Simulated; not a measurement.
# The cost of calculations on Si16C16Cl

The system is a supercell of composition Si16C16Cl with a charge of −1 per cell. A run at the HSE06 level (33 atoms, 1×1×1 shifted k mesh) needed 5.4 s, on 8 threads of an Intel Xeon 6975P-C (Granite Rapids). Every run below took under ten seconds.

Cell: 33 atoms, edges of 6.188, 6.188 and 10.129 Å, angles of 90°, 90° and 120°, 10.18 Å³ per atom. Single points with forces, run with an electronic-structure code. Settings: no spin polarisation. Hardware for each run: 8 threads of an Intel Xeon 6975P-C (Granite Rapids).

| Method | Basis | k mesh | Gap (eV) | Largest force (eV/Å) | Wall time |
| --- | --- | --- | --- | --- | --- |
| LDA | PAW (an earlier set), 420 eV | 1×1×1 shifted | 2.50 | 0.086 | 0.73 s |
| PBE | PAW (an earlier set), 420 eV | 2×2×2 shifted | 1.63 | 0.664 | 1.4 s |
| r²SCAN | PAW (an earlier set), 500 eV | 1×1×1 shifted | 2.96 | 0.409 | 1.3 s |
| HSE06 | PAW (an earlier set), 420 eV | 1×1×1 shifted | – | 0.319 | 5.4 s |

No ratio to PBE is drawn for r²SCAN or HSE06, since the runs differ in settings. At one k point in this cell, the results of HSE06 may be off.

The HSE06 run was launched with `dft run input.yaml --threads 8 --pin off --max-ram 18841MiB --backend cpu --events-out ev --progress --plain --runs-dir out`.

Times are wall-clock times, each measured once on a shared host, where other jobs can slow it. The times of the program are those of a development build of December 2026. Gaps lie between the cell's highest filled and lowest empty level on the k mesh. The 1×1×1 mesh is coarse, and a denser one would cost more. Results belong to these settings; their convergence is not shown here.
